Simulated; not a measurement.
# CH4LiSi at 6 levels of theory: results, times and hardware

CH4LiSi has 7 atoms, and is taken here as neutral and with spin multiplicity 2. A run at the CCSD(T)/def2-TZVPP level (148 basis functions) needed 44 s, on 2 threads of an Arm Neoverse V1. Every run below took under a minute.

Neighbour distances: Si–C 1.91 Å, Li–Si 2.36 Å, Si–H 1.51 Å, C–H 1.09 Å. Single points, run with an electronic-structure code. Settings: def2-TZVPP (148 functions); unrestricted. Hardware for each run: 2 threads of an Arm Neoverse V1.

| Method | Energy (hartree) | Correlation energy (hartree) | Wall time | Notes |
| --- | --- | --- | --- | --- |
| PBE-D4 | −337.27268 | – | 3.0 s |  |
| r²SCAN-D4 | −337.44589 | – | 6.0 s |  |
| B3LYP-D4 | −337.54216 | – | 3.8 s |  |
| PBE0-D4 | −337.31360 | – | 3.2 s |  |
| ωB97M-V | −337.43791 | – | 12 s |  |
| CCSD(T) | −336.94471 | −0.38084 | 44 s | 6 frozen orbitals |

No ratio to PBE-D4 is drawn for the higher levels, because of different settings or searches for a lower state.

The CCSD(T) run was launched with `dft run in.yaml --threads 2 --pin off --events-out ev --progress --plain --max-ram 4352MiB`.

Each time is the wall time of a single run on a host shared with other jobs, which makes it rough. The program was a development build of December 2026, and later builds may differ in speed. Unless noted, its times include a search for a lower state from other starts. Results belong to these settings; their convergence is not shown here.
